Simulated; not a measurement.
# The cost of calculations on YTi2Ga4

The system is a crystal of composition YTi2Ga4. A run at the r²SCAN level (7 atoms, 8×8×4 k mesh) took 20 s, on 1 thread of an AMD EPYC 9R45 (Zen 5). Every run below took under a minute.

Starting cell: 7 atoms, space group P-4m2, edges of 3.739, 3.739 and 9.819 Å, angles of 90°, 19.61 Å³ per atom. Relaxation of cell and atoms, computed with an electronic-structure code. Further output: fields on a grid. Settings: plane waves to 420 eV with PAW; an 8×8×4 k mesh; no spin polarisation. PBE took 26 s on 1 thread of an AMD EPYC 9R45 (Zen 5). Result: relaxed volume 19.57 Å³/atom, no gap.

Another cell: 7 atoms, space group P-4m2, edges of 3.738, 3.738 and 9.801 Å, angles of 90°, 19.57 Å³ per atom. Single point with forces and stress, run with an electronic-structure code. Settings: plane waves to 500 eV with PAW; an 8×8×4 k mesh; no spin polarisation. r²SCAN took 20 s on 1 thread of an AMD EPYC 9R45 (Zen 5). Result: no gap, pressure −1.8 GPa, largest force 0.114 eV/Å.

The r²SCAN run was launched with `dft run input.yaml --threads 1 --pin off --max-ram 2560MiB --backend cpu --events-out ev --progress --plain --runs-dir out`.

Each time is the wall time of a single run on a host shared with other jobs, which makes it rough. The times of the program are those of a development build of December 2026. The results hold for the settings shown, and need not be converged.
